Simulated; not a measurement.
# How long does r²SCAN take for NaBF4?

The system is a crystal of composition NaBF4. A relaxation of cell and atoms at the r²SCAN+rVV10 level (6 atoms, 6×6×6 k mesh) needed 6.6 min, on 2 threads of an Arm Neoverse V1. Every run below took under ten minutes.

Starting cell: 6 atoms, space group I-4, edges of 5.668 Å, angles of 120.7°, 120.7° and 88.7°, 21.22 Å³ per atom. Relaxation of cell and atoms, run with an electronic-structure code. Settings: plane waves to 500 eV with PAW; a 6×6×6 k mesh; no spin polarisation. r²SCAN+rVV10 took 6.6 min on 2 threads of an Arm Neoverse V1. Result: relaxed volume 11.32 Å³/atom, gap 8.81 eV.

Starting cell: 6 atoms, space group I-4, edges of 4.694 Å, angles of 123.8°, 123.8° and 83.5°, 11.40 Å³ per atom. Relaxation of cell and atoms, computed with an electronic-structure code. Settings: plane waves to 420 eV with PAW; a 6×6×6 k mesh; no spin polarisation. PBEsol took 2.9 min on 2 threads of an Arm Neoverse V2. Result: relaxed volume 21.53 Å³/atom, gap 7.42 eV.

The r²SCAN+rVV10 run was launched with `dft run input.yaml --threads 2 --pin off --max-ram 2211MiB --backend cpu --events-out ev --progress --plain --runs-dir out`.

Each time is the wall time of a single run on a host shared with other jobs, which makes it rough. The times of the program are those of a development build of December 2026. Gaps are read on the k mesh, which can miss the band edges. Results belong to these settings; their convergence is not shown here.
